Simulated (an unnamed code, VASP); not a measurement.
How long does HSE06 take for In2Si2O7?

The system is a crystal of composition In2Si2O7. A run at the HSE06 level (11 atoms, 2×2×2 k mesh) took 6.0 min in VASP, with 1 MPI rank on an Intel Xeon Platinum 8488C (Sapphire Rapids).

Starting cell: 11 atoms, space group C2/m, edges of 5.430, 5.430 and 4.707 Å, angles of 97.9°, 97.9° and 104.8°, 11.89 Å³ per atom. Relaxations of cell and atoms, run with the unnamed code. Settings: a 4×4×4 k mesh; no spin polarisation. Each one ran with 4 threads of an Intel Xeon Platinum 8375C (Ice Lake).

Method  Basis                         Relaxed volume (Å³/atom)  Gap (eV)
PBE     PAW (an earlier set), 420 eV  12.40                     2.71
PBEsol  PAW (an earlier set), 420 eV  12.02                     2.87
r²SCAN  PAW (an earlier set), 500 eV  11.99                     3.63

No ratio to PBE is drawn for r²SCAN, since the runs differ in settings.

Another cell: 11 atoms, space group C2/m, edges of 5.450, 5.450 and 4.711 Å, angles of 97.8°, 97.8° and 104.8°, 11.99 Å³ per atom. Single points with forces and stress, run with VASP 6.6.1. Settings: a 2×2×2 k mesh.

Method      Basis                      Gap (eV)  Pressure (GPa)  Largest force (eV/Å)  Wall time  Hardware                                                 Notes
r²SCAN+SOC  PAW (In_d, O, Si), 660 eV  –         0.3             0.024                 26 min     1 MPI rank, Intel Xeon Platinum 8375C (Ice Lake)         noncollinear spin; also populations and fields on a grid
HSE06       PAW (In_d, O, Si), 520 eV  4.73      −0.2            0.063                 6.0 min    1 MPI rank, Intel Xeon Platinum 8488C (Sapphire Rapids)  PRECFOCK = Fast; no spin polarisation

No ratio is drawn from the two times, since the runs differ in hardware and settings. The times of r²SCAN+SOC and HSE06 include a first step with PBE, which took 6.7 min and 29 s.

Each step of the HSE06 run was launched with:
    mpirun -np 1 vasp_std > vasp.out

Each time is the wall time of a single run on a shared host, where other jobs can slow it. Gaps are read on the k mesh, which can miss the band edges. The results hold for the settings shown, and need not be converged.
